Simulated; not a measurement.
# How long does CCSD(T) take for CH7FO3Si2?

CH7FO3Si2 (SMILES CO[SiH2]O[SiH](O)F) has 14 atoms, and is taken here as neutral and with spin multiplicity 1. A run at the CCSD(T)/def2-TZVPP level (337 basis functions) needed 8.5 s, on one NVIDIA H100 GPU and 2 threads of an AMD EPYC 7R13 (Zen 3). Every run below took under ten seconds.

Neighbour distances include: Si–F 1.59 Å, Si–O 1.62 to 1.65 Å, C–O 1.41 Å, Si–H 1.47 to 1.48 Å. Single points, run with an electronic-structure code. Hardware for each run: one NVIDIA H100 GPU and 2 threads of an AMD EPYC 7R13 (Zen 3).

| Method | Basis | Energy (hartree) | Correlation energy (hartree) | HOMO–LUMO gap (eV) | Dipole (D) | Wall time | Notes |
| --- | --- | --- | --- | --- | --- | --- | --- |
| PBE-D4 | def2-TZVPP (337 functions) | −946.57268 | – | 6.49 | 3.52 | 1.8 s | also forces |
| r²SCAN-D4 | def2-TZVPP (337 functions) | −947.04330 | – | 7.32 | 3.59 | 2.1 s | also forces |
| B3LYP-D4 | def2-TZVPP (337 functions) | −947.33178 | – | 8.43 | 3.67 | 2.0 s | also forces |
| PBE0-D4 | def2-TZVPP (337 functions) | −946.64027 | – | 8.89 | – | 1.6 s |  |
| ωB97X-V | def2-TZVPP (337 functions) | −947.05409 | – | 13.35 | – | 3.4 s |  |
| B2PLYP | def2-TZVPP (337 functions) | −946.79919 | – | – | – | 2.0 s | 15 frozen orbitals |
| MP2 | def2-QZVPP (635 functions) | −945.82844 | −1.48040 | – | – | 3.2 s | 15 frozen orbitals |
| CCSD(T) | def2-TZVPP (337 functions) | −945.76384 | −1.45356 | – | – | 8.5 s | 15 frozen orbitals |

No ratio to PBE-D4/def2-TZVPP is drawn for the higher levels, because of different settings or a GPU on a shared host.

The CCSD(T)/def2-TZVPP run was launched with `dft run in.yaml --threads 2 --pin off --events-out ev --progress --plain --max-ram 22528MiB --backend cuda --devices 0, --max-vram 18GiB`.

Times are wall-clock times, each measured once on a host shared with other jobs, which makes it rough. Other jobs may have used the GPU too. The program was a development build of December 2026, and later builds may differ in speed. Unless noted, its times include a search for a lower state from other starts. Results belong to these settings; their convergence is not shown here.
